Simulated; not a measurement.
Cu2Cd30F64 at 2 levels of theory: results, times and hardware

The system is a supercell of composition Cu2Cd30F64. A run at the r²SCAN level (96 atoms, 1×1×1 shifted k mesh) needed 13 s, on one NVIDIA GB300 GPU and 8 threads of an Arm Neoverse V2. Every run below took under a minute.

Cell: 96 atoms, edges of 10.767 Å, angles of 90°, 13.00 Å³ per atom. Single point with forces, populations and analysis of states, run with an electronic-structure code. Settings: plane waves to 500 eV with PAW; a 1×1×1 shifted k mesh; no spin polarisation; symmetry off. r²SCAN took 13 s on one NVIDIA GB300 GPU and 8 threads of an Arm Neoverse V2. Result: no gap, largest force 0.038 eV/Å.

Starting cell: 96 atoms, edges of 10.767 Å, angles of 90°, 13.00 Å³ per atom. Its atoms' positions may differ from those above. Relaxation of the atoms, computed with an electronic-structure code. Further output: populations. Settings: plane waves to 420 eV with PAW; a 1×1×1 shifted k mesh; spin-polarised; symmetry off. PBEsol took 18 s on one NVIDIA GB200 GPU and 8 threads of an Arm Neoverse V2. Result: gap 0.95 eV, net moment 2.00 μB.

The r²SCAN run was launched with:
    dft run in.yaml --threads 8 --pin off --max-ram 118750MiB --runs-dir r --events-out ev --progress --plain --backend cuda --devices 0,

Each time is the wall time of a single run on a shared host, where other jobs can slow it. Other jobs may have used the GPU too. The program was a development build of December 2026, and later builds may differ in speed. With spin, its times can include a search for a lower state. Gaps lie between the cell's highest filled and lowest empty level on the k mesh. The 1×1×1 mesh is coarse, and a denser one would cost more. The results hold for the settings shown, and need not be converged.
